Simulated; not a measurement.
The cost of calculations on GaAlHF

GaAlHF has 4 atoms, and is taken here with a charge of +1 and with spin multiplicity 4, which need not be its ground state. A run at the CCSDT(Q)/cc-pVDZ level (64 basis functions) finished in 5.8 min, on 1 thread of an Intel Xeon at 2.5 GHz. Every run below took under ten minutes.

Neighbour distances: Ga–Al 2.49 Å, Ga–F 1.77 Å, Ga–H 1.57 Å. Single points, run with an electronic-structure code. Settings: cc-pVDZ (64 functions); unrestricted. Each run used 1 thread of an Intel Xeon at 2.5 GHz.

Method    Energy (hartree)  Correlation energy (hartree)  Wall time  Notes
PBE       −2266.76188       –                             20 s
r²SCAN    −2267.20508       –                             47 s
HF        −2264.79077       –                             33 s
B3LYP     −2267.34142       –                             9.0 s
PBE0      −2266.81440       –                             9.5 s
ωB97M-V   −2267.11510       –                             35 s
B2PLYP    −2266.66476       –                             13 s       20 frozen orbitals
RPA@PBE   −2265.19891       −0.47906                      28 s       20 frozen orbitals
CCSD(T)   −2265.07032       −0.27955                      2.2 min    20 frozen orbitals
CCSDT(Q)  −2265.07294       −0.28216                      5.8 min    20 frozen orbitals

No ratio to PBE is drawn for the higher levels, because of searches for a lower state. CCSDT(Q) lies 2.62 millihartree below CCSD(T). The T1 diagnostic reaches 0.048, so coupled cluster is less dependable here than usual. A busy host probably lengthened the run of HF.

The CCSDT(Q) run was launched with:
    dft run in.yaml --threads 1 --pin off --events-out ev --progress --plain --max-ram 2393MiB

Each time is the wall time of a single run on a shared host, where other jobs can slow it. The program was a development build of December 2026, and later builds may differ in speed. Unless noted, its times include a search for a lower state from other starts. The results hold for the settings shown, and need not be converged.
